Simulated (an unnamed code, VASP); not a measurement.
# NbN at 4 levels of theory: results, times and hardware

The system is a crystal of composition NbN. A run at the HSE06 level (2 atoms, 12×12×10 k mesh) took 3.4 min in the unnamed code, on 1 thread of an AMD EPYC 7R43 (Zen 3).

Cell: 2 atoms, space group P-6m2, edges of 2.940, 2.940 and 2.790 Å, angles of 90°, 90° and 120°, 10.44 Å³ per atom. Single points with forces and stress, run with the unnamed code. Settings: no spin polarisation.

| Method | Basis | k mesh | Gap (eV) | Pressure (GPa) | Wall time | Hardware | Notes |
| --- | --- | --- | --- | --- | --- | --- | --- |
| PBE | PAW, 420 eV | 12×12×10 | none | 17.2 | 19 s | 1 thread, AMD EPYC 7R43 (Zen 3) | also Bader charges and fields on a grid |
| PBEsol | PAW, 520 eV | 9×9×6 | none | 8.0 | 1.5 s | 1 thread, Arm Neoverse V2 |  |
| r²SCAN | PAW, 500 eV | 9×9×6 | none | 15.2 | 4.4 s | 1 thread, Intel Xeon Platinum 8488C (Sapphire Rapids) |  |
| HSE06 | PAW, 420 eV | 12×12×10 | none | 8.6 | 3.4 min | 1 thread, AMD EPYC 7R43 (Zen 3) | also Bader charges and fields on a grid |

No ratio to PBE is drawn for r²SCAN or HSE06, since the runs differ in hardware or settings.

Starting cell: 2 atoms, space group P-6m2, edges of 2.888, 2.888 and 2.837 Å, angles of 90°, 90° and 120°, 10.24 Å³ per atom. Relaxation of cell and atoms, computed with VASP 6.6.1. Settings: plane waves to 600 eV with PAW (N, Nb_sv); a 6×6×8 k mesh; no spin polarisation; r²SCAN. Result: relaxed volume 10.85 Å³/atom, no gap.

The HSE06 run was launched with `dft run input.yaml --threads 1 --pin off --max-ram 2560MiB --backend cpu --events-out ev --progress --plain --runs-dir out`.

Times are wall-clock times, each measured once on a shared host, where other jobs can slow it. The times of the unnamed code are those of a development build of December 2026. Results belong to these settings; their convergence is not shown here.
